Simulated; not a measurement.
The cost of calculations on AlSiH4Cl

AlSiH4Cl has 7 atoms, and is taken here with a charge of −1 and with spin multiplicity 2. A run at the MP2/def2-TZVP level (135 basis functions) needed 4.2 s, on 1 thread of an Arm Neoverse V1. Every run below took under a minute.

Neighbour distances: Al–Cl 2.23 Å, Al–Si 2.49 Å, Si–H 1.52 Å, Al–H 1.63 Å. Single points, run with an electronic-structure code. Settings: def2-TZVP (135 functions); unrestricted. Each run used 1 thread of an Arm Neoverse V1.

Method  Energy (hartree)  Correlation energy (hartree)  Wall time  Notes
PBE     −994.15837        –                             6.3 s
r²SCAN  −994.55931        –                             16 s
HF      −992.78821        –                             4.2 s
B3LYP   −994.70760        –                             8.1 s
MP2     −993.17346        −0.38524                      4.2 s      15 frozen orbitals

No ratio to PBE is drawn for r²SCAN, B3LYP or MP2, because of searches for a lower state.

The MP2 run was launched with:
    dft run run.yaml --threads 1 --pin off --max-ram 3480MiB --events-out events.jsonl --progress --plain --runs-dir runs

Each time is the wall time of a single run on a host shared with other jobs, which makes it rough. The times of the program are those of a development build of December 2026. Unless noted, its times include a search for a lower state from other starts. The results hold for the settings shown, and need not be converged.
